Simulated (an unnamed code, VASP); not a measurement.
# How long does r²SCAN take for KScO3?

The system is a crystal of composition KScO3. A run at the r²SCAN level (5 atoms, 6×6×6 k mesh) took 2.0 min in VASP, with 1 MPI rank on an Intel Xeon.

Cell: 5 atoms, space group Pm-3m, edges of 4.211 Å, angles of 90°, 14.93 Å³ per atom. Single points, computed with VASP 6.6.1. Settings: no spin polarisation.

| Method | Basis | k mesh | Gap (eV) | Pressure (GPa) | Wall time | Hardware | Notes |
| --- | --- | --- | --- | --- | --- | --- | --- |
| PBE | PAW (K_sv, O, Sc_sv), 520 eV | 6×6×6 | none | −0.9 | 24 s | 1 MPI rank, AMD EPYC 9R14 (Zen 4) | also fields on a grid |
| PBEsol | PAW (K_sv, O, Sc_sv), 600 eV | 10×10×10 | none | −4.6 | 1.8 min | 1 MPI rank, AMD EPYC (Zen 5) |  |
| r²SCAN | PAW (K_sv, O, Sc_sv), 660 eV | 6×6×6 | none | −3.0 | 2.0 min | 1 MPI rank, Intel Xeon | also fields on a grid |

No ratio to PBE is drawn for r²SCAN, since the runs differ in hardware and settings. The time of r²SCAN includes a first step with PBE, which took 37 s.

Starting cell: 5 atoms, space group Pm-3m, edges of 4.105 Å, angles of 90°, 13.84 Å³ per atom. Relaxation of cell and atoms, run with the unnamed code. Further output: DOS, Bader charges, populations and fields on a grid. Settings: plane waves to 500 eV with PAW; an 8×8×8 k mesh; no spin polarisation; started from an earlier run; r²SCAN. Result: relaxed volume 14.36 Å³/atom, no gap.

Each step of the r²SCAN (VASP) run was launched with `mpirun -np 1 vasp_std > vasp.out`.

Each time is the wall time of a single run on a shared host, where other jobs can slow it. The unnamed code was a development build of December 2026. The results hold for the settings shown, and need not be converged.
